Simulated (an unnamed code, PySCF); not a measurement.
# The cost of calculations on C3H7NO2Si

C3H7NO2Si (SMILES CO[SiH2]OCC#N) has 14 atoms, and is taken here as neutral and with spin multiplicity 1.

Neighbour distances include: Si–O 1.62 Å, C–O 1.40 Å, C–N 1.14 Å, C–C 1.45 Å. Single points, run with the unnamed code. Hardware for each run: 4 threads of an Arm Neoverse V2.

| Method | Basis | Energy (hartree) | Wall time | Notes |
| --- | --- | --- | --- | --- |
| r²SCAN-D4 | def2-SVP (137 functions) | −612.70387 | 1.4 s | no search from other starts |
| HF | STO-3G (46 functions) | −603.32299 | 0.14 s |  |

No cost ratio is given, since the runs differ in settings.

Another geometry was used too. Neighbour distances include: Si–O 1.64 to 1.66 Å, C–O 1.39 to 1.40 Å, C–N 1.16 Å, C–C 1.47 Å. TDDFT calculation with polarisability, computed with PySCF 2.14.0 (with in-house routines). Settings: def2-SVPD (206 functions); density fitting; continuum solvent, tetrahydrofuran; CAM-B3LYP (6 singlets). Result: lowest singlet excitation 7.10 eV, HOMO–LUMO gap 10.50 eV.

The r²SCAN-D4/def2-SVP run was launched with `dft run input.yaml --threads 4 --pin off --max-ram 7830MiB --events-out events.jsonl --progress --plain --runs-dir runs`.

Each time is the wall time of a single run on a shared host, where other jobs can slow it. The unnamed code was a development build of December 2026, and later builds may differ in speed. Unless noted, its times include a search for a lower state from other starts. The results hold for the settings shown, and need not be converged.
